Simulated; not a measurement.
What PBE and CCSD(T) cost for CGe5

CGe5 has 6 atoms, and is taken here as neutral and with spin multiplicity 1. A run at the CCSD(T)/def2-SVP level (174 basis functions) finished in 23 s, on 4 threads of an Intel Xeon 6975P-C (Granite Rapids), building on an earlier run. Every run below took under a minute.

Neighbour distances: Ge–Ge 2.61 to 2.74 Å, Ge–C 2.00 to 2.43 Å. Single points, run with an electronic-structure code. Settings: no search from other starts. Hardware for each run: 4 threads of an Intel Xeon 6975P-C (Granite Rapids).

Method     Basis                      Energy (hartree)  Correlation energy (hartree)  HOMO–LUMO gap (eV)  Dipole (D)  Wall time  Notes
PBE-D4     def2-TZVP (271 functions)  −10421.62310      –                             2.76                –           2.5 s      started from an earlier run
r²SCAN-D4  def2-TZVP (271 functions)  −10423.13547      –                             3.03                0.12        6.5 s      started from an earlier run; also forces
HF         6-31G (144 functions)      −10412.94449      –                             7.94                –           1.8 s
B3LYP-D4   def2-TZVP (271 functions)  −10423.42847      –                             3.84                –           7.0 s      started from an earlier run
LC-ωPBE    def2-TZVP (271 functions)  −10421.70205      –                             7.98                –           4.4 s      started from an earlier run
PBE0-D4    def2-TZVP (271 functions)  −10421.85935      –                             4.16                –           9.0 s      started from an earlier run
MP2        def2-TZVP (271 functions)  −10416.10870      −1.41459                      –                   –           8.5 s      46 frozen orbitals; started from an earlier run
RPA@PBE    def2-TZVP (271 functions)  −10416.56351      −1.98888                      –                   –           6.0 s      46 frozen orbitals; started from an earlier run
CCSD(T)    def2-SVP (174 functions)   −10414.59316      −1.26958                      –                   –           23 s       46 frozen orbitals; started from an earlier run

No ratio to PBE-D4/def2-TZVP is drawn for the higher levels, because of different settings or a start from an earlier run.

The CCSD(T)/def2-SVP run was launched with:
    dft run in.yaml --threads 4 --pin off --events-out ev --progress --plain --max-ram 4787MiB

Times are wall-clock times, each measured once on a host shared with other jobs, which makes it rough. The program was a development build of December 2026, and later builds may differ in speed. Results belong to these settings; their convergence is not shown here.
